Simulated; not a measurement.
# C3H7ClSi at 12 levels of theory: results, times and hardware

C3H7ClSi (SMILES CC(C)[Si]Cl) has 12 atoms, and is taken here as neutral and with spin multiplicity 1. A run at the CCSD(T)/def2-TZVPP level (275 basis functions) took 3.6 min, on 4 threads of an Arm Neoverse V1. Every run below took under five minutes.

Neighbour distances: Si–Cl 2.09 Å, Si–C 1.90 Å, C–C 1.52 to 1.53 Å, C–H 1.09 to 1.10 Å. Single points, run with an electronic-structure code. Each one ran with 4 threads of an Arm Neoverse V1.

| Method | Basis | Energy (hartree) | Correlation energy (hartree) | HOMO–LUMO gap (eV) | Dipole (D) | Wall time | Notes |
| --- | --- | --- | --- | --- | --- | --- | --- |
| LDA | def2-TZVPP (275 functions) | −864.52840 | – | 2.03 | – | 1.8 s |  |
| revPBE-D4 | def2-TZVPP (275 functions) | −868.15109 | – | 2.16 | – | 2.9 s |  |
| B97M-V | def2-TZVPP (275 functions) | −868.11240 | – | 2.55 | – | 13 s |  |
| r²SCAN-D4 | def2-TZVPP (275 functions) | −868.16717 | – | 2.41 | 1.94 | 6.5 s | also forces |
| HF | cc-pVTZ-DK (256 functions) | −868.24733 | – | – | 2.12 | 4.5 s | also forces |
| HSE06-D4 | def2-TZVPP (275 functions) | −867.86595 | – | 3.23 | – | 4.5 s |  |
| PBE0-D4 | def2-TZVPP (275 functions) | −867.88831 | – | 4.01 | – | 4.1 s |  |
| r²SCANh-D4 | def2-TZVPP (275 functions) | −868.16064 | – | 3.12 | – | 7.0 s |  |
| B2PLYP | def2-TZVPP (275 functions) | −867.93409 | – | – | – | 8.5 s | 13 frozen orbitals |
| MP2 | def2-QZVPP (521 functions) | −867.09090 | −0.88075 | – | – | 36 s | 13 frozen orbitals |
| RPA@PBE | def2-TZVPP (275 functions) | −867.52351 | −1.39516 | – | – | 6.5 s | 13 frozen orbitals |
| CCSD(T) | def2-TZVPP (275 functions) | −867.10172 | −0.91831 | – | – | 3.6 min | 13 frozen orbitals |

At the same numerical settings on the same kind of machine, B2PLYP/def2-TZVPP took about 4.7 times as long as LDA/def2-TZVPP, RPA@PBE/def2-TZVPP about 3.6 times and CCSD(T)/def2-TZVPP about 120 times. No ratio to LDA/def2-TZVPP is drawn for r²SCAN-D4/def2-TZVPP or MP2/def2-QZVPP, since the runs differ in settings.

The CCSD(T)/def2-TZVPP run was launched with `dft run in.yaml --threads 4 --pin off --events-out ev --progress --plain --max-ram 10444MiB`.

Times are wall-clock times, each measured once on a shared host, where other jobs can slow it. The program was a development build of December 2026, and later builds may differ in speed. Unless noted, its times include a search for a lower state from other starts. Results belong to these settings; their convergence is not shown here.
